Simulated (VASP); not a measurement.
# The cost of calculations on RaGa

The system is a crystal of composition RaGa. A run at the HSE06 level (4 atoms, 4×4×4 k mesh) finished in 68 min in VASP, with 1 MPI rank on an AMD EPYC (Zen 5).

Cell: 4 atoms, space group Fd-3m, edges of 5.906 Å, angles of 60°, 36.41 Å³ per atom. Single points, run with VASP 6.6.1. Settings: no spin polarisation.

| Method | Basis | k mesh | Gap (eV) | Pressure (GPa) | Wall time | Hardware | Notes |
| --- | --- | --- | --- | --- | --- | --- | --- |
| PBE | PAW (Ga_d, Ra_sv), 500 eV | 8×8×8 | none | 0.1 | 2.2 min | 1 MPI rank, Intel Xeon (Emerald Rapids) | also fields on a grid |
| r²SCAN | PAW (Ga_d, Ra_sv), 550 eV | 8×8×8 | none | −0.4 | 9.8 min | 1 MPI rank, AMD EPYC (Zen 5) |  |
| HSE06 | PAW (Ga_d, Ra_sv), 400 eV | 4×4×4 | none | −0.1 | 68 min | 1 MPI rank, AMD EPYC (Zen 5) |  |

No ratio to PBE is drawn for r²SCAN or HSE06, since the runs differ in hardware and settings. The times of r²SCAN and HSE06 include a first step with PBE, which took 1.9 min and 23 s.

Each step of the HSE06 run was launched with `mpirun -np 1 vasp_std > vasp.out`.

Times are wall-clock times, each measured once on a host shared with other jobs, which makes it rough. Results belong to these settings; their convergence is not shown here.
